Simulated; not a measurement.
# The cost of calculations on TaNH4O3

TaNH4O3 has 9 atoms, and is taken here as neutral and with spin multiplicity 3, which need not be its ground state. A run at the PBE0-D4/def2-TZVP level (188 basis functions) finished in 13 s, on 4 threads of an Arm Neoverse V2. Every run below took under a minute.

Neighbour distances: Ta–O 1.91 Å, Ta–N 1.77 Å, O–H 0.96 Å, N–H 1.01 Å. Single points, computed with an electronic-structure code. Settings: def2-TZVP (188 functions); unrestricted; no search from other starts; core potential. Each one ran with 4 threads of an Arm Neoverse V2.
- PBE-D4 (started from an earlier run): 9.5 s; energy −339.72903 hartree
- r²SCAN-D4 (started from an earlier run): 19 s; energy −339.88754 hartree
- PBE0-D4: 13 s; energy −339.67997 hartree

No ratio to PBE-D4 is drawn for r²SCAN-D4 or PBE0-D4, because of different settings or a start from an earlier run.

The PBE0-D4 run was launched with `dft run in.yaml --threads 4 --pin off --events-out ev --progress --plain --max-ram 3916MiB`.

Each time is the wall time of a single run on a host shared with other jobs, which makes it rough. The program was a development build of December 2026, and later builds may differ in speed. Results belong to these settings; their convergence is not shown here.
